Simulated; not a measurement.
# What PBE and r²SCAN cost for TaW

The system is a crystal of composition TaW. A run at the r²SCAN level (4 atoms, 12×12×12 k mesh) took 86 s, on 1 thread of an Arm Neoverse V2.

Cell: 4 atoms, space group Fd-3m, edges of 4.582 Å, angles of 60°, 17.00 Å³ per atom. Single points with forces, stress, bands on a path, DOS, Bader charges, populations and fields on a grid, run with an electronic-structure code. Settings: a 12×12×12 k mesh; no spin polarisation. Each one ran with 1 thread of an Arm Neoverse V2.

| Method | Basis | Gap (eV) | Pressure (GPa) | Wall time |
| --- | --- | --- | --- | --- |
| PBE | PAW, 420 eV | none | 0.0 | 70 s |
| PBEsol | PAW, 420 eV | none | −7.7 | 68 s |
| r²SCAN | PAW, 500 eV | none | −3.6 | 86 s |

No ratio to PBE is drawn for r²SCAN, since the runs differ in settings.

Starting cell: 4 atoms, space group Pm-3m, edges of 4.577 Å, angles of 60°, 16.95 Å³ per atom. Relaxation of cell and atoms, run with an electronic-structure code. Settings: plane waves to 500 eV with PAW; a 12×12×12 k mesh; no spin polarisation. r²SCAN took 1.7 min on 1 thread of an Intel Xeon Platinum 8259CL (Cascade Lake). Result: relaxed volume 16.79 Å³/atom, no gap.

The r²SCAN (single point) run was launched with `dft run input.yaml --threads 1 --pin off --max-ram 2560MiB --backend cpu --events-out ev --progress --plain --runs-dir out`.

Each time is the wall time of a single run on a host shared with other jobs, which makes it rough. The program was a development build of December 2026, and later builds may differ in speed. Results belong to these settings; their convergence is not shown here.
